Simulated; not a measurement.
What HF and r²SCAN cost for BSi2NH7F

BSi2NH7F (SMILES BN[SiH](F)[SiH3]) has 12 atoms, and is taken here as neutral and with spin multiplicity 1. A run at the r²SCAN-D4/def2-SVP level (113 basis functions) finished in 2.0 s, on 2 threads of an Arm Neoverse V2.

Neighbour distances include: Si–Si 2.30 Å, Si–F 1.61 Å, Si–N 1.74 Å, B–N 1.40 Å. Single points, run with an electronic-structure code. Hardware for each run: 2 threads of an Arm Neoverse V2.

Method     Basis                     Energy (hartree)  HOMO–LUMO gap (eV)  Wall time  Notes
r²SCAN-D4  def2-SVP (113 functions)  −762.26339        5.94                2.0 s      no search from other starts
HF         STO-3G (40 functions)     −751.52900        –                   0.16 s

No ratio is drawn from the two times, since the runs differ in settings.

The r²SCAN-D4/def2-SVP run was launched with:
    dft run input.yaml --threads 2 --pin off --max-ram 4350MiB --events-out events.jsonl --progress --plain --runs-dir runs

Times are wall-clock times, each measured once on a host shared with other jobs, which makes it rough. The program was a development build of December 2026, and later builds may differ in speed. Unless noted, its times include a search for a lower state from other starts. The results hold for the settings shown, and need not be converged.
